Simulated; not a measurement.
# What HF and r²SCAN cost for C2AlO

C2AlO (SMILES [C]1=[C]2[O][Al]12) has 4 atoms, and is taken here as neutral and with spin multiplicity 2. A run at the r²SCAN-D4/def2-SVP level (60 basis functions) needed 8.7 s, on 1 thread of an Arm Neoverse V1. Every run below took under ten seconds.

Neighbour distances: Al–O 1.83 Å, Al–C 2.02 to 2.13 Å, C–O 1.28 Å, C–C 1.28 Å. Single points, run with an electronic-structure code. Settings: unrestricted. Each one ran with 1 thread of an Arm Neoverse V1.
- r²SCAN-D4 (def2-SVP, 60 functions; no search from other starts): 8.7 s; energy −393.39956 hartree
- HF (STO-3G, 24 functions): 0.68 s; energy −387.47301 hartree

No cost ratio is given, since the runs differ in settings. ⟨S²⟩ of the unrestricted determinant reaches 1.03, against 0.75 for a pure spin state.

The r²SCAN-D4/def2-SVP run was launched with `dft run input.yaml --threads 1 --pin off --max-ram 2610MiB --events-out events.jsonl --progress --plain --runs-dir runs`.

Times are wall-clock times, each measured once on a shared host, where other jobs can slow it. The times of the program are those of a development build of December 2026. Unless noted, its times include a search for a lower state from other starts. The results hold for the settings shown, and need not be converged.
